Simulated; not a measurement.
# The cost of calculations on VN3H5F

VN3H5F has 10 atoms, and is taken here with a charge of −1 and with spin multiplicity 2. A run at the B2GP-PLYP/def2-mTZVPP level (154 basis functions) took 38 s, on 4 threads of an Arm Neoverse V1. Every run below took under a minute.

Neighbour distances: V–F 1.76 Å, V–N 1.61 to 1.83 Å, N–H 1.01 Å. Single points with forces, computed with an electronic-structure code. Settings: unrestricted. Each one ran with 4 threads of an Arm Neoverse V1.

| Method | Basis | Energy (hartree) | Wall time | Notes |
| --- | --- | --- | --- | --- |
| B3LYP5 | def2-mTZVP (124 functions) | −1211.10272 | 13 s |  |
| B2GP-PLYP | def2-mTZVPP (154 functions) | −1215.36732 | 38 s | 9 frozen orbitals; scalar-relativistic |

No cost ratio is given, since the runs differ in settings.

The B2GP-PLYP/def2-mTZVPP run was launched with `dft run in.yaml --threads 4 --pin off --events-out ev --progress --plain --max-ram 10444MiB`.

Each time is the wall time of a single run on a shared host, where other jobs can slow it. The program was a development build of December 2026, and later builds may differ in speed. Unless noted, its times include a search for a lower state from other starts. The results hold for the settings shown, and need not be converged.
